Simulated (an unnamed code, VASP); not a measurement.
# The cost of calculations on SrCdI4

The system is a crystal of composition SrCdI4. A relaxation of cell and atoms at the r²SCAN+rVV10 level (6 atoms, 4×4×4 k mesh) took 2.7 min in the unnamed code, on 2 threads of an AMD EPYC 7R13 (Zen 3).

Starting cell: 6 atoms, space group I222, edges of 6.764 Å, angles of 106.6°, 115.7° and 106.2°, 39.34 Å³ per atom. Relaxation of cell and atoms, run with the unnamed code. Further output: fields on a grid. Settings: plane waves to 500 eV with PAW; a 4×4×4 k mesh; no spin polarisation. r²SCAN+rVV10 took 2.7 min on 2 threads of an AMD EPYC 7R13 (Zen 3). Result: relaxed volume 39.98 Å³/atom, gap 3.06 eV.

The cell is the same as at the start above. Single point with forces and stress, computed with VASP 6.6.1. Settings: plane waves to 500 eV with PAW (Cd, I, Sr_sv); a 4×4×4 k mesh; no spin polarisation; PBEsol with 1 MPI rank on an AMD EPYC (Zen 5). Result: gap 2.62 eV, pressure 0.1 GPa, largest force 0.026 eV/Å.

The r²SCAN+rVV10 run was launched with `dft run input.yaml --threads 2 --pin off --max-ram 29491MiB --backend cpu --events-out ev --progress --plain --runs-dir out`.

Each time is the wall time of a single run on a shared host, where other jobs can slow it. The unnamed code was a development build of December 2026, and later builds may differ in speed. Gaps are read on the k mesh, which can miss the band edges. Results belong to these settings; their convergence is not shown here.
